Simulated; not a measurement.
# The cost of calculations on C4H6FN2O

C4H6FN2O (SMILES FCC[n+]1cocn1) has 14 atoms, and is taken here with a charge of +1 and with spin multiplicity 1. A run at the r²SCAN-D4/def2-SVP level (142 basis functions) needed 1.9 s, on 4 threads of an Arm Neoverse V1.

Neighbour distances include: C–F 1.37 Å, C–O 1.30 to 1.34 Å, N–N 1.33 Å, C–N 1.29 to 1.44 Å. Single points, computed with an electronic-structure code. Each one ran with 4 threads of an Arm Neoverse V1.

| Method | Basis | Energy (hartree) | Wall time | Notes |
| --- | --- | --- | --- | --- |
| r²SCAN-D4 | def2-SVP (142 functions) | −439.74412 | 1.9 s | no search from other starts |
| HF | STO-3G (46 functions) | −432.26509 | 0.20 s |  |

No ratio is drawn from the two times, since the runs differ in settings.

The r²SCAN-D4/def2-SVP run was launched with `dft run input.yaml --threads 4 --pin off --max-ram 7830MiB --events-out events.jsonl --progress --plain --runs-dir runs`.

Times are wall-clock times, each measured once on a host shared with other jobs, which makes it rough. The program was a development build of December 2026, and later builds may differ in speed. Unless noted, its times include a search for a lower state from other starts. The results hold for the settings shown, and need not be converged.
